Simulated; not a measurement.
What r²SCAN and CCSD(T) cost for C6H8O

C6H8O (SMILES C=C1C=CC(O)C1) has 15 atoms, and is taken here as neutral and with spin multiplicity 1. A run at the CCSD(T)/def2-SVP level (138 basis functions) finished in 26 s, on 4 threads of an Arm Neoverse V1. Every run below took under a minute.

Neighbour distances: C–O 1.42 Å, C–C 1.34 to 1.56 Å, O–H 0.97 Å, C–H 1.09 to 1.10 Å. Single points, run with an electronic-structure code. Each one ran with 4 threads of an Arm Neoverse V1.

Method   Basis                       Energy (hartree)  Correlation energy (hartree)  Wall time  Notes
MP2      def2-TZVPP (329 functions)  −308.01105        −1.20724                      8.7 s      7 frozen orbitals
CCSD(T)  def2-SVP (138 functions)    −307.53620        −1.07976                      26 s       7 frozen orbitals

No cost ratio is given, since the runs differ in settings.

Another geometry was used too. Neighbour distances: C–O 1.41 Å, C–C 1.33 to 1.55 Å, O–H 0.96 Å, C–H 1.08 to 1.10 Å. Single point, computed with an electronic-structure code. Settings: def2-SVP (138 functions); no search from other starts. r²SCAN-D4 took 1.6 s on 4 threads of an Arm Neoverse V1. Result: energy −308.22447 hartree.

The CCSD(T)/def2-SVP run was launched with:
    dft run input.yaml --threads 4 --pin off --max-ram 7830MiB --events-out events.jsonl --progress --plain --runs-dir runs

Each time is the wall time of a single run on a host shared with other jobs, which makes it rough. The program was a development build of December 2026, and later builds may differ in speed. Unless noted, its times include a search for a lower state from other starts. The results hold for the settings shown, and need not be converged.
